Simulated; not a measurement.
# Ga15O24 at 3 levels of theory: results, times and hardware

The system is a supercell of composition Ga15O24 with a charge of −1 per cell. A run at the HSE06 level (39 atoms, 1×1×1 shifted k mesh) finished in 3.1 min, on 8 threads of an AMD EPYC 7R43 (Zen 3), building on an earlier run.

Cell: 39 atoms, edges of 5.399, 10.798 and 10.798 Å, angles of 55.9°, 10.32 Å³ per atom. Single points with forces, computed with an electronic-structure code. Settings: a 1×1×1 shifted k mesh; no spin polarisation. Each one ran with 8 threads of an AMD EPYC 7R43 (Zen 3).

| Method | Basis | Gap (eV) | Largest force (eV/Å) | Wall time | Notes |
| --- | --- | --- | --- | --- | --- |
| PBE | PAW (an earlier set), 550 eV | 0.03 | 0.018 | 6.8 s |  |
| r²SCAN | PAW (an earlier set), 500 eV | 0.04 | 0.309 | 8.5 s |  |
| HSE06 | PAW (an earlier set), 420 eV | 0.45 | 0.359 | 3.1 min | started from an earlier run; also populations and analysis of states |

No ratio to PBE is drawn for r²SCAN or HSE06, since the runs differ in settings. At one k point in this cell, the results of HSE06 may be off.

The HSE06 run was launched with `dft run input.yaml --threads 8 --pin off --max-ram 18841MiB --backend cpu --events-out ev --progress --plain --runs-dir out`.

Times are wall-clock times, each measured once on a host shared with other jobs, which makes it rough. The times of the program are those of a development build of December 2026. Gaps lie between the cell's highest filled and lowest empty level on the k mesh. The 1×1×1 mesh is coarse, and a denser one would cost more. Results belong to these settings; their convergence is not shown here.
